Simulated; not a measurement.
What PBE and CCSDT(Q) cost for GaN2

GaN2 has 3 atoms, and is taken here as neutral and with spin multiplicity 6, which need not be its ground state. A run at the CCSDT(Q)/cc-pVTZ level (103 basis functions) needed 28 s, on one NVIDIA H100 GPU and 2 threads of an AMD EPYC 7R13 (Zen 3). Every run below took under a minute.

Neighbour distances: Ga–N 1.81 Å. Single points, run with an electronic-structure code. Settings: cc-pVTZ (103 functions); unrestricted.

Method    Energy (hartree)  Correlation energy (hartree)  Wall time  Hardware                                            Notes
LDA       −2030.15765       –                             5.5 s      1 × NVIDIA H100 + 2 threads, AMD EPYC 7R13 (Zen 3)
PBE       −2033.67387       –                             4.5 s      1 × NVIDIA H100 + 2 threads, AMD EPYC 7R13 (Zen 3)
r²SCAN    −2034.02978       –                             5.5 s      1 × NVIDIA H100 + 2 threads, AMD EPYC 7R13 (Zen 3)
HF        −2032.00210       –                             5.5 s      1 thread, AMD EPYC 7R13 (Zen 3)
B3LYP     −2034.14493       –                             3.9 s      1 × NVIDIA H100 + 2 threads, AMD EPYC 7R13 (Zen 3)
PBE0      −2033.71916       –                             6.5 s      1 × NVIDIA H100 + 2 threads, AMD EPYC 7R13 (Zen 3)
ωB97M-V   −2033.96125       –                             6.0 s      1 × NVIDIA H100 + 2 threads, AMD EPYC 7R13 (Zen 3)
B2PLYP    −2033.60134       –                             5.5 s      1 × NVIDIA H100 + 2 threads, AMD EPYC 7R13 (Zen 3)  16 frozen orbitals
RPA@PBE   −2032.53656       −0.58111                      5.5 s      1 × NVIDIA H100 + 2 threads, AMD EPYC 7R13 (Zen 3)  16 frozen orbitals
CCSD(T)   −2032.35663       −0.35450                      8.5 s      1 × NVIDIA H100 + 2 threads, AMD EPYC 7R13 (Zen 3)  16 frozen orbitals
CCSDT(Q)  −2032.35914       −0.35700                      28 s       1 × NVIDIA H100 + 2 threads, AMD EPYC 7R13 (Zen 3)  16 frozen orbitals

No ratio to PBE is drawn for the higher levels, because of searches for a lower state. CCSDT(Q) lies 2.51 millihartree below CCSD(T).

The CCSDT(Q) run was launched with:
    dft run in.yaml --threads 2 --pin off --events-out ev --progress --plain --max-ram 24576MiB --backend cuda --devices 0, --max-vram 18GiB

Times are wall-clock times, each measured once on a shared host, where other jobs can slow it. Other jobs may have used the GPU too. The program was a development build of December 2026, and later builds may differ in speed. Unless noted, its times include a search for a lower state from other starts. Results belong to these settings; their convergence is not shown here.
